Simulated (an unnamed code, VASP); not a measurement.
# The cost of calculations on Be4Te3S

The system is a crystal of composition Be4Te3S. A run at the HSE06 level (8 atoms, 4×4×4 k mesh) finished in 41 s in the unnamed code, on one NVIDIA H100 GPU and 2 threads of an AMD EPYC 7R13 (Zen 3).

Cell: 8 atoms, space group P-43m, edges of 5.466 Å, angles of 90°, 20.41 Å³ per atom. Single points with forces, stress and bands on a path, run with the unnamed code. Settings: no spin polarisation.

| Method | Basis | k mesh | Gap (eV) | Pressure (GPa) | Largest force (eV/Å) | Wall time | Hardware | Notes |
| --- | --- | --- | --- | --- | --- | --- | --- | --- |
| PBE | PAW, 420 eV | 6×6×6 | 1.90 | 0.2 | 0.024 | 11 s | 2 threads, AMD EPYC 7R13 (Zen 3) | also fields on a grid |
| r²SCAN | PAW, 500 eV | 6×6×6 | 2.26 | 0.0 | 0.001 | 9.5 s | 2 threads, AMD EPYC 7R13 (Zen 3) |  |
| HSE06 | PAW, 420 eV | 4×4×4 | 2.60 | −0.9 | 0.009 | 41 s | 1 × NVIDIA H100 + 2 threads, AMD EPYC 7R13 (Zen 3) | also fields on a grid |
| PBE0 | PAW, 420 eV | 4×4×4 | 3.26 | −0.9 | 0.010 | 40 s | 1 × NVIDIA H100 + 2 threads, AMD EPYC 7R13 (Zen 3) |  |

No ratio to PBE is drawn for r²SCAN, HSE06 or PBE0, since the runs differ in hardware or settings.

Starting cell: 8 atoms, space group P-43m, edges of 5.471 Å, angles of 90°, 20.47 Å³ per atom. Relaxation of cell and atoms, computed with VASP 6.6.1. Settings: plane waves to 600 eV with PAW (Be, S, Te); a 4×4×4 k mesh; no spin polarisation; r²SCAN with 1 MPI rank on an AMD EPYC 7R13 (Zen 3). Result: relaxed volume 20.46 Å³/atom, gap 2.26 eV.

r²SCAN includes a first step with PBE.

Each step of the r²SCAN (VASP) run was launched with `mpirun -np 1 vasp_std > vasp.out`.

Times are wall-clock times, each measured once on a shared host, where other jobs can slow it. Other jobs may have used the GPU too. The times of the unnamed code are those of a development build of December 2026. Gaps are read on the k mesh, which can miss the band edges. Results belong to these settings; their convergence is not shown here.
